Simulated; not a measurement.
# Timings for B3P2: PBE, PBE0 and more

B3P2 has 5 atoms, and is taken here with a charge of −1 and with spin multiplicity 1. A run at the PBE0-D4/def2-TZVPD level (197 basis functions) needed 2.4 s, on 4 threads of an Arm Neoverse V1. Every run below took under ten seconds.

Neighbour distances: B–P 1.78 to 1.90 Å, B–B 1.63 to 1.74 Å. Single points, run with an electronic-structure code. Settings: def2-TZVPD (197 functions); no search from other starts. Each run used 4 threads of an Arm Neoverse V1.
- PBE-D4 (started from an earlier run): 1.9 s; energy −756.89902 hartree, HOMO–LUMO gap 2.07 eV
- r²SCAN-D4 (started from an earlier run): 3.9 s; energy −757.21982 hartree, HOMO–LUMO gap 2.32 eV
- PBE0-D4: 2.4 s; energy −756.95918 hartree, HOMO–LUMO gap 3.70 eV

No ratio to PBE-D4 is drawn for r²SCAN-D4 or PBE0-D4, because of different settings or a start from an earlier run.

The PBE0-D4 run was launched with `dft run in.yaml --threads 4 --pin off --events-out ev --progress --plain --max-ram 4787MiB`.

Each time is the wall time of a single run on a shared host, where other jobs can slow it. The program was a development build of December 2026, and later builds may differ in speed. Results belong to these settings; their convergence is not shown here.
